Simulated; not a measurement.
# AlSiH3F2 at 2 levels of theory: results, times and hardware

AlSiH3F2 (SMILES [F][Al]([F])[SiH3]) has 7 atoms, and is taken here as neutral and with spin multiplicity 3, which need not be its ground state. A run at the PBE0/def2-TZVPD level (193 basis functions) needed 16 s, on 1 thread of an AMD EPYC 7R43 (Zen 3). Every run below took under a minute.

Neighbour distances: Al–Si 2.43 Å, Al–F 1.66 Å, Si–H 1.49 Å. Single point, run with an electronic-structure code. Settings: def2-TZVPD (193 functions); unrestricted. PBE0 took 16 s on 1 thread of an AMD EPYC 7R43 (Zen 3). Result: energy −733.06492 hartree.

Another geometry was used too. Neighbour distances: Al–Si 2.40 Å, Al–F 1.66 Å, Si–H 1.47 Å. Single point, computed with an electronic-structure code. Settings: def2-SVP (79 functions); unrestricted; no search from other starts. r²SCAN-D4 took 4.5 s on 1 thread of an AMD EPYC 7R43 (Zen 3). Result: energy −732.90285 hartree.

The PBE0/def2-TZVPD run was launched with `dft run input.yaml --threads 1 --pin off --max-ram 2610MiB --events-out events.jsonl --progress --plain --runs-dir runs`.

Times are wall-clock times, each measured once on a host shared with other jobs, which makes it rough. The program was a development build of December 2026, and later builds may differ in speed. Unless noted, its times include a search for a lower state from other starts. The results hold for the settings shown, and need not be converged.
